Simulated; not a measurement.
# What PBE and PBE0 cost for Al2B5

Al2B5 has 7 atoms, and is taken here with a charge of −1 and with spin multiplicity 3, which need not be its ground state. A run at the PBE0-D4/def2-TZVPD level (271 basis functions) took 29 s, on 4 threads of an Arm Neoverse V1.

Neighbour distances: Al–Al 2.99 Å, Al–B 2.09 to 2.38 Å, B–B 1.57 to 1.71 Å. Single points, run with an electronic-structure code. Settings: def2-TZVPD (271 functions); unrestricted; no search from other starts. Each one ran with 4 threads of an Arm Neoverse V1.
- PBE-D4 (started from an earlier run): 9.5 s; energy −608.58002 hartree
- LC-ωPBE (started from an earlier run): 26 s; energy −608.67527 hartree
- PBE0-D4: 29 s; energy −608.62904 hartree

No ratio to PBE-D4 is drawn for LC-ωPBE or PBE0-D4, because of different settings or a start from an earlier run. The highest filled level lies above zero in at least one run, where the extra charge is then held only by the finite basis. ⟨S²⟩ of the unrestricted determinant reaches 2.17, against 2.00 for a pure spin state.

The PBE0-D4 run was launched with `dft run in.yaml --threads 4 --pin off --events-out ev --progress --plain --max-ram 4787MiB`.

Times are wall-clock times, each measured once on a host shared with other jobs, which makes it rough. The times of the program are those of a development build of December 2026. The results hold for the settings shown, and need not be converged.
